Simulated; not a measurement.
# LaI3: results and run times by method

The system is a crystal of composition LaI3. A relaxation of cell and atoms at the r²SCAN+rVV10 level (8 atoms, 4×4×4 k mesh) needed 84 s, on 4 threads of an Arm Neoverse V1.

Starting cell: 8 atoms, space group R-3c, edges of 8.338 Å, angles of 54.7°, 44.85 Å³ per atom. Relaxation of cell and atoms, run with an electronic-structure code. Further output: fields on a grid. Settings: plane waves to 500 eV with PAW; a 4×4×4 k mesh; no spin polarisation. r²SCAN+rVV10 took 84 s on 4 threads of an Arm Neoverse V1. Result: relaxed volume 45.53 Å³/atom, gap 3.22 eV.

Starting cell: 8 atoms, space group P1, edges of 8.394, 8.262 and 8.435 Å, angles of 53.7°, 54.2° and 54.9°, 44.80 Å³ per atom. Relaxation of cell and atoms, computed with an electronic-structure code. Further output: fields on a grid. Settings: plane waves to 420 eV with PAW; a 4×4×4 k mesh; no spin polarisation. PBEsol took 2.5 min on 4 threads of an Arm Neoverse V1. Result: relaxed volume 44.85 Å³/atom, gap 2.87 eV.

The r²SCAN+rVV10 run was launched with `dft run input.yaml --threads 4 --pin off --max-ram 4608MiB --backend cpu --events-out ev --progress --plain --runs-dir out`.

Times are wall-clock times, each measured once on a host shared with other jobs, which makes it rough. The times of the program are those of a development build of December 2026. Gaps are read on the k mesh, which can miss the band edges. The results hold for the settings shown, and need not be converged.
